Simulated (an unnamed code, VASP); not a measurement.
# PtZn: results and run times by method

The system is a crystal of composition PtZn. A relaxation of cell and atoms at the r²SCAN level (2 atoms, 9×9×9 k mesh) needed 3.9 min in VASP, with 1 MPI rank on an Intel Xeon.

Starting cell: 2 atoms, space group Fm-3m, edges of 3.444 Å, angles of 60°, 14.44 Å³ per atom. Relaxation of cell and atoms, computed with VASP 6.6.1. Settings: plane waves to 600 eV with PAW (Pt, Zn); a 9×9×9 k mesh; no spin polarisation. r²SCAN took 3.9 min with 1 MPI rank on an Intel Xeon. Result: relaxed volume 16.17 Å³/atom, no gap.

The time of r²SCAN includes a first step with PBE, which took 13 s.

Starting cell: 2 atoms, space group Fm-3m, edges of 3.696 Å, angles of 60°, 17.85 Å³ per atom. Relaxation of cell and atoms, run with the unnamed code. Settings: plane waves to 420 eV with PAW; a 6×6×6 k mesh; no spin polarisation; PBE. Result: relaxed volume 16.73 Å³/atom, no gap.

Each step of the r²SCAN run was launched with `mpirun -np 1 vasp_std > vasp.out`.

Times are wall-clock times, each measured once on a shared host, where other jobs can slow it. The unnamed code was a development build of December 2026. Results belong to these settings; their convergence is not shown here.
